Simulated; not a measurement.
# C2H6Cl2Sn: results and run times by method

C2H6Cl2Sn (SMILES C[CH](Cl)[SnH2][Cl]) has 11 atoms, and is taken here as neutral and with spin multiplicity 1. A run at the r²SCAN-D4/def2-SVP level (120 basis functions) took 1.6 s, on 2 threads of an Intel Xeon Platinum 8488C (Sapphire Rapids). Every run below took under ten seconds.

Neighbour distances include: Sn–Cl 2.31 Å, Sn–C 2.23 Å, C–Cl 1.77 Å, C–C 1.51 Å. Single points, run with an electronic-structure code. Each one ran with 2 threads of an Intel Xeon Platinum 8488C (Sapphire Rapids).
- r²SCAN-D4 (def2-SVP, 120 functions; no search from other starts; core potential): 1.6 s; energy −1214.16698 hartree
- HF (STO-3G, 61 functions): 0.54 s; energy −6950.85671 hartree

No ratio is drawn from the two times, since the runs differ in settings.

The r²SCAN-D4/def2-SVP run was launched with `dft run input.yaml --threads 2 --pin off --max-ram 4350MiB --events-out events.jsonl --progress --plain --runs-dir runs`.

Each time is the wall time of a single run on a host shared with other jobs, which makes it rough. The program was a development build of December 2026, and later builds may differ in speed. Unless noted, its times include a search for a lower state from other starts. The results hold for the settings shown, and need not be converged.
